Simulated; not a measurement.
# What r²SCAN and CCSD(T) cost for BSnSiH3ClF

BSnSiH3ClF has 8 atoms, and is taken here as neutral and with spin multiplicity 1. A run at the CCSD(T)/def2-SVP level (105 basis functions) took 11 s, on 2 threads of an Intel Xeon 6975P-C (Granite Rapids). Every run below took under a minute.

Neighbour distances include: Sn–Cl 2.44 Å, Sn–Si 2.71 Å, B–Si 2.02 Å, B–F 1.32 Å. Single points, run with an electronic-structure code. Settings: core potential. Hardware for each run: 2 threads of an Intel Xeon 6975P-C (Granite Rapids).

| Method | Basis | Energy (hartree) | Correlation energy (hartree) | HOMO–LUMO gap (eV) | Dipole (D) | Wall time | Notes |
| --- | --- | --- | --- | --- | --- | --- | --- |
| PBE0 | def2-TZVPD (249 functions) | −1090.25323 | – | 3.07 | 3.49 | 8.1 s | also forces |
| MP2 | def2-TZVPP (238 functions) | −1088.77538 | −0.95507 | – | – | 8.4 s | 16 frozen orbitals |
| CCSD(T) | def2-SVP (105 functions) | −1088.05064 | −0.65016 | – | – | 11 s | 16 frozen orbitals |

No ratio to PBE0/def2-TZVPD is drawn for MP2/def2-TZVPP or CCSD(T)/def2-SVP, since the runs differ in settings.

Another geometry was used too. Neighbour distances include: Sn–Cl 2.37 Å, Sn–Si 2.67 Å, B–Si 1.96 Å, B–F 1.33 Å. Single point, computed with an electronic-structure code. Settings: def2-SVP (105 functions); no search from other starts; core potential. r²SCAN-D4 took 1.6 s on 2 threads of an Intel Xeon 6975P-C (Granite Rapids). Result: energy −1090.19767 hartree, HOMO–LUMO gap 1.81 eV.

The CCSD(T)/def2-SVP run was launched with `dft run input.yaml --threads 2 --pin off --max-ram 4350MiB --events-out events.jsonl --progress --plain --runs-dir runs`.

Each time is the wall time of a single run on a shared host, where other jobs can slow it. The program was a development build of December 2026, and later builds may differ in speed. Unless noted, its times include a search for a lower state from other starts. The results hold for the settings shown, and need not be converged.
